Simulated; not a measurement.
How long does CCSD(T) take for GaBH2F?

GaBH2F has 5 atoms, and is taken here as neutral and with spin multiplicity 2. A run at the CCSD(T)/def2-TZVPP level (138 basis functions) finished in 79 s, on 2 threads of an Arm Neoverse V1.

Neighbour distances: Ga–F 1.73 Å, Ga–B 1.96 Å, B–H 1.19 Å. Single points, computed with an electronic-structure code. Settings: def2-TZVPP (138 functions); unrestricted. Hardware for each run: 2 threads of an Arm Neoverse V1.

Method     Energy (hartree)  Correlation energy (hartree)  Wall time  Notes
PBE-D4     −2050.35678       –                             2.1 s
r²SCAN-D4  −2050.71602       –                             6.5 s
B3LYP-D4   −2050.84499       –                             3.0 s
PBE0-D4    −2050.39738       –                             3.1 s
ωB97M-V    −2050.63262       –                             12 s
CCSD(T)    −2049.16796       −0.59796                      79 s       11 frozen orbitals

No ratio to PBE-D4 is drawn for the higher levels, because of different settings or searches for a lower state.

The CCSD(T) run was launched with:
    dft run in.yaml --threads 2 --pin off --events-out ev --progress --plain --max-ram 4352MiB

Times are wall-clock times, each measured once on a host shared with other jobs, which makes it rough. The program was a development build of December 2026, and later builds may differ in speed. Unless noted, its times include a search for a lower state from other starts. The results hold for the settings shown, and need not be converged.
